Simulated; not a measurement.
# How long does r²SCAN take for PtN2H8Cl6?

The system is a crystal of composition PtN2H8Cl6. A run at the r²SCAN level (17 atoms, 5×5×5 k mesh) took 26 s, on 1 thread of an Arm Neoverse V2. Every run below took under a minute.

Cell: 17 atoms, space group Fm-3m, edges of 7.080 Å, angles of 60°, 14.76 Å³ per atom. Single points with forces, stress, populations and field gradients, computed with an electronic-structure code. Settings: a 5×5×5 k mesh; no spin polarisation. Each run used 1 thread of an Arm Neoverse V2.
- PBE (plane waves to 420 eV with PAW): 9.9 s; gap 1.81 eV, pressure 0.0 GPa, largest force 0.055 eV/Å
- r²SCAN (plane waves to 500 eV with PAW; also fields on a grid): 26 s; gap 2.11 eV, pressure −1.9 GPa, largest force 0.373 eV/Å

No ratio is drawn from the two times, since the runs differ in settings.

The r²SCAN run was launched with `dft run input.yaml --threads 1 --pin off --max-ram 2560MiB --backend cpu --events-out ev --progress --plain --runs-dir out`.

Each time is the wall time of a single run on a host shared with other jobs, which makes it rough. The times of the program are those of a development build of December 2026. Gaps are read on the k mesh, which can miss the band edges. Results belong to these settings; their convergence is not shown here.
